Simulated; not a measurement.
# Timings for CH5NOS2W: LDA, CCSD(T) and more

CH5NOS2W (SMILES C[O][W]([NH2])(=[S])=[S]) has 11 atoms, and is taken here as neutral and with spin multiplicity 1. A run at the CCSD(T)/def2-TZVPP level (303 basis functions) needed 10 min, on 8 threads of an Arm Neoverse V1.

Neighbour distances include: W–S 2.13 Å, W–O 1.85 Å, W–N 1.93 Å, C–O 1.41 Å. Single points, computed with an electronic-structure code. Settings: def2-TZVPP (303 functions); core potential.

| Method | Energy (hartree) | Correlation energy (hartree) | HOMO–LUMO gap (eV) | Dipole (D) | Wall time | Hardware | Notes |
| --- | --- | --- | --- | --- | --- | --- | --- |
| LDA | −1030.67625 | – | 2.86 | – | 1.9 s | 8 threads, Arm Neoverse V1 |  |
| revPBE-D4 | −1034.77466 | – | 2.89 | – | 2.7 s | 8 threads, Arm Neoverse V1 |  |
| B97M-V | −1034.62791 | – | 3.30 | – | 13 s | 8 threads, Arm Neoverse V1 |  |
| r²SCAN-D4 | −1034.76576 | – | 3.18 | 3.33 | 7.0 s | 8 threads, Arm Neoverse V1 | also forces |
| BHLYP-D4 | −1034.61790 | – | 6.43 | – | 4.6 s | 8 threads, Arm Neoverse V1 |  |
| HSE06-D4 | −1034.36122 | – | 3.88 | – | 4.6 s | 8 threads, Arm Neoverse V1 |  |
| PBE0-D4 | −1034.38477 | – | 4.64 | – | 4.3 s | 8 threads, Arm Neoverse V1 |  |
| B2PLYP | −1034.37047 | – | – | – | 8.0 s | 8 threads, Arm Neoverse V1 | 13 frozen orbitals |
| MP2 | −1033.27719 | −1.49635 | – | – | 6.5 s | 4 threads, Arm Neoverse V2 | 13 frozen orbitals |
| RPA@PBE | −1033.91872 | −2.23198 | – | – | 10 s | 8 threads, Arm Neoverse V1 | 13 frozen orbitals |
| CCSD(T) | −1033.33689 | −1.55606 | – | – | 10 min | 8 threads, Arm Neoverse V1 | 13 frozen orbitals |

On like hardware and at like settings, B2PLYP took about 4.3 times as long as LDA, RPA@PBE about 5.4 times and CCSD(T) about 330 times. No ratio to LDA is drawn for r²SCAN-D4 or MP2, since the runs differ in hardware or settings. MP2 gives 96 % of the correlation energy of CCSD(T).

The CCSD(T) run was launched with `dft run in.yaml --threads 8 --pin off --events-out ev --progress --plain --max-ram 18278MiB`.

Times are wall-clock times, each measured once on a shared host, where other jobs can slow it. The program was a development build of December 2026, and later builds may differ in speed. Unless noted, its times include a search for a lower state from other starts. The results hold for the settings shown, and need not be converged.
